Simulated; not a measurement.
# Timings for C20H12F6O3: PBE, PBE0 and more

C20H12F6O3 has 41 atoms, and is taken here with a charge of −1 and with spin multiplicity 2. A run at the PBE0-D4/def2-TZVP level (971 basis functions) finished in 58 s, on one NVIDIA H100 GPU and 2 threads of an AMD EPYC 7R13 (Zen 3). Every run below took under a minute.

Neighbour distances: C–F 1.33 to 1.36 Å, C–O 1.36 to 1.40 Å, C–C 1.40 to 1.51 Å, C–H 1.10 Å. Single points, computed with an electronic-structure code. Settings: def2-TZVP (971 functions); unrestricted; no search from other starts; density fitting. Hardware for each run: one NVIDIA H100 GPU and 2 threads of an AMD EPYC 7R13 (Zen 3).

| Method | Energy (hartree) | Wall time | Notes |
| --- | --- | --- | --- |
| PBE-D4 | −1593.05232 | 26 s | started from an earlier run |
| BHLYP-D4 | −1593.96830 | 32 s | started from an earlier run |
| PBE0-D4 | −1593.07034 | 58 s |  |

No ratio to PBE-D4 is drawn for BHLYP-D4 or PBE0-D4, because of different settings or a start from an earlier run. The highest filled level lies above zero in at least one run, where the extra charge is then held only by the finite basis.

The PBE0-D4 run was launched with `dft run in.yaml --threads 2 --pin off --events-out ev --progress --plain --max-ram 32768MiB --backend cuda --devices 0, --max-vram 18GiB`.

Times are wall-clock times, each measured once on a shared host, where other jobs can slow it. Other jobs may have used the GPU too. The times of the program are those of a development build of December 2026. Results belong to these settings; their convergence is not shown here.
